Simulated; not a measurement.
GaN2 at 6 levels of theory: results, times and hardware

GaN2 has 3 atoms, and is taken here with a charge of −1 and with spin multiplicity 1. A run at the CCSD(T)/def2-TZVPPD level (128 basis functions) finished in 6.0 s, on 4 threads of an Arm Neoverse V2, building on an earlier run. Every run below took under a minute.

Neighbour distances: Ga–N 2.02 Å, N–N 1.15 Å. Single points, computed with an electronic-structure code. Settings: no search from other starts; started from an earlier run. Each run used 4 threads of an Arm Neoverse V2.

Method     Basis                        Energy (hartree)  Correlation energy (hartree)  HOMO–LUMO gap (eV)  Wall time  Notes
PBE-D4     def2-TZVPD (128 functions)   −2033.98119       –                             –                   2.2 s      also forces
r²SCAN-D4  def2-TZVPD (128 functions)   −2034.31023       –                             –                   6.0 s
BHLYP-D4   def2-TZVPD (128 functions)   −2034.27934       –                             2.65                3.1 s
PBE0-D4    def2-TZVPD (128 functions)   −2033.99817       –                             1.25                4.0 s
ωB97X-V    def2-TZVPD (128 functions)   −2034.14765       –                             4.93                11 s
CCSD(T)    def2-TZVPPD (128 functions)  −2032.78229       −0.65509                      –                   6.0 s      11 frozen orbitals

No ratio to PBE-D4/def2-TZVPD is drawn for the higher levels, since the runs differ in settings. The highest filled level lies above zero in at least one run, where the extra charge is then held only by the finite basis.

The CCSD(T)/def2-TZVPPD run was launched with:
    dft run in.yaml --threads 4 --pin off --events-out ev --progress --plain --max-ram 3916MiB

Times are wall-clock times, each measured once on a host shared with other jobs, which makes it rough. The program was a development build of December 2026, and later builds may differ in speed. Results belong to these settings; their convergence is not shown here.
